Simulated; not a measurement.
# C4H7O at 7 levels of theory: results, times and hardware

C4H7O (SMILES C=CC(C)[O]) has 12 atoms, and is taken here as neutral and with spin multiplicity 2. A run at the PBE0-D4/def2-SVPD level (159 basis functions) needed 6.8 s, on 8 threads of an Arm Neoverse N1.

Neighbour distances: C–O 1.36 Å, C–C 1.32 to 1.53 Å, C–H 1.08 to 1.11 Å. Single points, computed with an electronic-structure code. Settings: unrestricted. Each one ran with 8 threads of an Arm Neoverse N1.

| Method | Basis | Energy (hartree) | Wall time | Notes |
| --- | --- | --- | --- | --- |
| LDA | def2-TZVPPD | −229.83209 | 5.5 s |  |
| PBE-D4 | def2-TZVPPD | −231.56680 | 9.2 s |  |
| r²SCAN-D4 | def2-TZVPPD | −231.72377 | 26 s |  |
| B3LYP-D4 | def2-TZVPPD | −231.87700 | 17 s |  |
| PBE0-D4 | def2-SVPD (159 functions) | −231.34035 | 6.8 s |  |
| ωB97M-V | def2-TZVPPD | −231.74921 | 57 s |  |
| B2PLYP | def2-TZVPPD | −231.65728 | 46 s | 5 frozen orbitals |

No ratio to PBE-D4/def2-TZVPPD is drawn for the higher levels, because of different settings or searches for a lower state.

The PBE0-D4/def2-SVPD run was launched with `dft run input.yaml --threads 8 --pin off --max-ram 22528MiB --backend cpu --events-out ev --progress --plain --runs-dir out`.

Each time is the wall time of a single run on a shared host, where other jobs can slow it. The times of the program are those of a development build of December 2026. Unless noted, its times include a search for a lower state from other starts. The results hold for the settings shown, and need not be converged.
